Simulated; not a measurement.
How long does CCSD(T) take for BNH4Cl3F?

BNH4Cl3F has 10 atoms, and is taken here as neutral and with spin multiplicity 1. A run at the CCSD(T)/def2-TZVPP level (275 basis functions) finished in 3.9 min, on 8 threads of an Arm Neoverse V1. Every run below took under five minutes.

Neighbour distances include: B–Cl 1.76 to 1.77 Å, B–N 1.49 Å, Cl–H 1.40 Å, F–H 1.10 Å. No bond of normal length joins BNH2Cl2, HCl and HF, which come within 1.33 Å. The geometry comes from a search for a transition state. Single points, computed with an electronic-structure code. Hardware for each run: 8 threads of an Arm Neoverse V1.

Method     Basis                       Energy (hartree)  Correlation energy (hartree)  HOMO–LUMO gap (eV)  Wall time  Notes
BLYP-D4    def2-TZVPP (275 functions)  −1562.67557       –                             –                   1.7 s
PBE-D4     def2-TZVPP (275 functions)  −1561.95714       –                             –                   1.8 s
B97M-V     def2-TZVPP (275 functions)  −1562.31116       –                             –                   8.5 s
r²SCAN-D4  def2-TZVPP (275 functions)  −1562.53661       –                             –                   3.9 s
HF         STO-3G (46 functions)       −1542.28648       –                             –                   0.15 s
B3LYP-D4   def2-TZVPP (275 functions)  −1562.77260       –                             –                   2.6 s
PBE0-D4    def2-TZVPP (275 functions)  −1562.07054       –                             7.99                3.1 s
ωB97M-V    def2-TZVPP (275 functions)  −1562.57731       –                             –                   7.5 s
PBE-QIDH   def2-TZVPP (275 functions)  −1561.79086       –                             –                   5.0 s      18 frozen orbitals
MP2        def2-QZVPP (501 functions)  −1560.97133       −1.30879                      –                   18 s       18 frozen orbitals
RPA@PBE    def2-TZVPP (275 functions)  −1561.44647       −1.90421                      –                   4.8 s      18 frozen orbitals
CCSD(T)    def2-TZVPP (275 functions)  −1560.91984       −1.30289                      –                   3.9 min    18 frozen orbitals

On like hardware and at like settings, PBE-QIDH/def2-TZVPP took about 2.8 times as long as PBE-D4/def2-TZVPP, RPA@PBE/def2-TZVPP about 2.6 times and CCSD(T)/def2-TZVPP about 130 times. No ratio to PBE-D4/def2-TZVPP is drawn for MP2/def2-QZVPP, since the runs differ in settings.

The CCSD(T)/def2-TZVPP run was launched with:
    dft run in.yaml --threads 8 --pin off --events-out ev --progress --plain --max-ram 19148MiB

Each time is the wall time of a single run on a host shared with other jobs, which makes it rough. The program was a development build of December 2026, and later builds may differ in speed. Unless noted, its times include a search for a lower state from other starts. Results belong to these settings; their convergence is not shown here.
